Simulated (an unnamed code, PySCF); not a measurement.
# How long does CCSD(T) take for C5H6NPS?

C5H6NPS (SMILES S=[PH2]c1ccccn1) has 14 atoms, and is taken here as neutral and with spin multiplicity 1. A run at the CCSD(T)/def2-SVP level (150 basis functions) finished in 35 s in the unnamed code, on 4 threads of an Arm Neoverse V1.

Neighbour distances include: P–S 1.95 Å, C–P 1.85 Å, C–N 1.34 Å, C–C 1.40 to 1.41 Å. Single points, computed with the unnamed code. Hardware for each run: 4 threads of an Arm Neoverse V1.

| Method | Basis | Energy (hartree) | Correlation energy (hartree) | Wall time | Notes |
| --- | --- | --- | --- | --- | --- |
| MP2 | def2-TZVPP (354 functions) | −986.97789 | −1.30982 | 14 s | 16 frozen orbitals |
| CCSD(T) | def2-SVP (150 functions) | −986.28566 | −1.15635 | 35 s | 16 frozen orbitals |

No ratio is drawn from the two times, since the runs differ in settings.

Another geometry was used too. Neighbour distances include: P–S 1.92 Å, C–P 1.82 Å, C–N 1.32 to 1.33 Å, C–C 1.39 Å. NMR calculation with field gradients and fields on a grid, run with PySCF 2.14.0 (with in-house routines). Settings: pcSseg-1 (180 functions); density fitting; PBE0. Result: mean C shielding 42.7 ppm, mean H shielding 23.62 ppm, HOMO–LUMO gap 5.07 eV.

Neighbour distances include: P–S 1.92 Å, C–P 1.82 Å, C–N 1.32 to 1.33 Å, C–C 1.39 Å. Single point, computed with the unnamed code. Settings: def2-SVP (150 functions); no search from other starts. r²SCAN-D4 took 2.3 s on 4 threads of an Arm Neoverse V1. Result: energy −987.83332 hartree.

The CCSD(T)/def2-SVP run was launched with `dft run input.yaml --threads 4 --pin off --max-ram 7830MiB --events-out events.jsonl --progress --plain --runs-dir runs`.

Times are wall-clock times, each measured once on a host shared with other jobs, which makes it rough. The times of the unnamed code are those of a development build of December 2026. Unless noted, its times include a search for a lower state from other starts. Results belong to these settings; their convergence is not shown here.
